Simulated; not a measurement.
The cost of calculations on SiH4Se3

SiH4Se3 (SMILES [SeH][SiH]([SeH])[SeH]) has 8 atoms, and is taken here as neutral and with spin multiplicity 1. A run at the CCSD(T)/def2-TZVPP level (242 basis functions) took 3.4 min, on 4 threads of an Intel Xeon Platinum 8375C (Ice Lake).

Neighbour distances: Si–Se 2.27 Å, Se–H 1.47 Å, Si–H 1.48 Å. Single points, computed with an electronic-structure code. Hardware for each run: 4 threads of an Intel Xeon Platinum 8375C (Ice Lake).

Method      Basis                       Energy (hartree)  Correlation energy (hartree)  HOMO–LUMO gap (eV)  Dipole (D)  Wall time  Notes
LDA         def2-TZVPP (242 functions)  −7485.21566       –                             4.56                –           1.4 s
revPBE-D4   def2-TZVPP (242 functions)  −7496.02473       –                             4.70                –           2.1 s
B97M-V      def2-TZVPP (242 functions)  −7495.26927       –                             5.20                –           9.0 s
r²SCAN-D4   def2-TZVPP (242 functions)  −7496.60263       –                             5.21                1.45        4.6 s      also forces
HSE06-D4    def2-TZVPP (242 functions)  −7495.69690       –                             5.86                –           5.5 s
PBE0-D4     def2-TZVPP (242 functions)  −7495.69482       –                             6.63                –           6.0 s
r²SCANh-D4  def2-TZVPP (242 functions)  −7496.59209       –                             5.92                –           6.5 s
B2PLYP      def2-TZVPP (242 functions)  −7495.39596       –                             –                   –           7.5 s      32 frozen orbitals
MP2         def2-QZVPP (457 functions)  −7492.91143       −1.86754                      –                   –           29 s       32 frozen orbitals
RPA@PBE     def2-TZVPP (242 functions)  −7492.29546       −1.47454                      –                   –           5.5 s      32 frozen orbitals
CCSD(T)     def2-TZVPP (242 functions)  −7491.90693       −1.01381                      –                   –           3.4 min    32 frozen orbitals

At the same numerical settings on the same kind of machine, B2PLYP/def2-TZVPP took about 5.2 times as long as LDA/def2-TZVPP, RPA@PBE/def2-TZVPP about 3.8 times and CCSD(T)/def2-TZVPP about 140 times. No ratio to LDA/def2-TZVPP is drawn for r²SCAN-D4/def2-TZVPP or MP2/def2-QZVPP, since the runs differ in settings.

Neighbour distances: Si–Se 2.27 Å, Se–H 1.47 Å, Si–H 1.48 Å. Single points, computed with an electronic-structure code.

Method   Basis                       Energy (hartree)  Correlation energy (hartree)  HOMO–LUMO gap (eV)  Dipole (D)  Wall time  Hardware                                            Notes
PBE-D4   def2-TZVPP (242 functions)  −7495.43428       –                             4.31                0.69        4.3 s      2 threads, AMD EPYC 7R13 (Zen 3)                    also forces
MP2      def2-QZVPP (457 functions)  −7492.91195       −1.86804                      –                   –           9.0 s      1 × NVIDIA H100 + 2 threads, AMD EPYC 7R13 (Zen 3)  32 frozen orbitals
CCSD(T)  def2-TZVPP (242 functions)  −7491.90734       −1.01422                      –                   –           11 s       1 × NVIDIA H100 + 2 threads, AMD EPYC 7R13 (Zen 3)  32 frozen orbitals

No ratio to PBE-D4/def2-TZVPP is drawn for MP2/def2-QZVPP or CCSD(T)/def2-TZVPP, since the runs differ in hardware and settings.

Neighbour distances at the start: Si–Se 2.30 to 2.31 Å, Se–H 1.43 to 1.44 Å, Si–H 1.46 Å. Geometry optimisation, computed with an electronic-structure code. Settings: def2-TZVP (205 functions). PBE0-D4 took 42 s on one NVIDIA H100 GPU and 2 threads of an AMD EPYC 7R13 (Zen 3). Result: energy −7495.69354 hartree, dipole 0.78 D.

The CCSD(T)/def2-TZVPP (CPU) run was launched with:
    dft run in.yaml --threads 4 --pin off --events-out ev --progress --plain --max-ram 11315MiB

Each time is the wall time of a single run on a shared host, where other jobs can slow it. Other jobs may have used the GPU too. The program was a development build of December 2026, and later builds may differ in speed. Unless noted, its times include a search for a lower state from other starts. Results belong to these settings; their convergence is not shown here.
